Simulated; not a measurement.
How long does CCSD(T) take for Si2H10O3?

Si2H10O3 has 15 atoms, and is taken here as neutral and with spin multiplicity 1. A run at the CCSD(T)/def2-TZVPP level (317 basis functions) took 3.2 min, on 8 threads of an AMD EPYC 7B13 (Zen 3).

Neighbour distances: Si–O 1.63 to 1.65 Å, Si–H 1.48 to 1.49 Å, O–H 0.96 to 0.97 Å. No bond of normal length joins Si2H6O, H2O and H2O, which come within 1.85 Å. The geometry need not be a minimum. Single points, computed with an electronic-structure code. Each one ran with 8 threads of an AMD EPYC 7B13 (Zen 3).

Method     Basis                       Energy (hartree)  Correlation energy (hartree)  HOMO–LUMO gap (eV)  Wall time  Notes
BLYP-D4    def2-TZVPP (317 functions)  −810.83829        –                             –                   1.4 s
PBE-D4     def2-TZVPP (317 functions)  −810.32331        –                             –                   1.3 s
B97M-V     def2-TZVPP (317 functions)  −810.65853        –                             –                   4.5 s
r²SCAN-D4  def2-TZVPP (317 functions)  −810.71129        –                             –                   2.5 s
HF         STO-3G (43 functions)       −798.50046        –                             –                   0.20 s
B3LYP-D4   def2-TZVPP (317 functions)  −810.95280        –                             –                   2.1 s
PBE0-D4    def2-TZVPP (317 functions)  −810.38902        –                             8.50                2.2 s
ωB97M-V    def2-TZVPP (317 functions)  −810.74376        –                             –                   4.7 s
B2PLYP     def2-TZVPP (317 functions)  −810.48908        –                             –                   3.6 s      13 frozen orbitals
MP2        def2-QZVPP (611 functions)  −809.63227        −1.10479                      –                   17 s       13 frozen orbitals
RPA@PBE    def2-TZVPP (317 functions)  −810.12641        −1.70032                      –                   4.1 s      13 frozen orbitals
CCSD(T)    def2-TZVPP (317 functions)  −809.60692        −1.10997                      –                   3.2 min    13 frozen orbitals

With matching settings and hardware, B2PLYP/def2-TZVPP took about 2.8 times as long as PBE-D4/def2-TZVPP, RPA@PBE/def2-TZVPP about 3.1 times and CCSD(T)/def2-TZVPP about 140 times. No ratio to PBE-D4/def2-TZVPP is drawn for MP2/def2-QZVPP, since the runs differ in settings.

The CCSD(T)/def2-TZVPP run was launched with:
    dft run in.yaml --threads 8 --pin off --events-out ev --progress --plain --max-ram 19148MiB

Each time is the wall time of a single run on a host shared with other jobs, which makes it rough. The program was a development build of December 2026, and later builds may differ in speed. Unless noted, its times include a search for a lower state from other starts. Results belong to these settings; their convergence is not shown here.
